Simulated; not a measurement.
# The cost of calculations on CH8ClGeNSi

CH8ClGeNSi has 13 atoms, and is taken here with a charge of −1 and with spin multiplicity 2. A run at the B2PLYP/aug-cc-pVTZ level (435 basis functions) needed 8.0 min, on 4 threads of an Arm Neoverse V2. Every run below took under ten minutes.

Neighbour distances include: Ge–N 1.85 Å, Si–Cl 2.07 Å, Si–N 1.70 Å, C–N 1.46 Å. Single points, computed with an electronic-structure code. Settings: unrestricted. Each one ran with 4 threads of an Arm Neoverse V2.
- HF (def2-TZVP, 232 functions): 33 s; energy −2920.80546 hartree
- B2PLYP (aug-cc-pVTZ, 435 functions; 21 frozen orbitals; also forces): 8.0 min; energy −2923.81726 hartree

No ratio is drawn from the two times, since the runs differ in settings.

The B2PLYP/aug-cc-pVTZ run was launched with `dft run in.yaml --threads 4 --pin off --events-out ev --progress --plain --max-ram 11315MiB`.

Times are wall-clock times, each measured once on a shared host, where other jobs can slow it. The program was a development build of December 2026, and later builds may differ in speed. Unless noted, its times include a search for a lower state from other starts. Results belong to these settings; their convergence is not shown here.
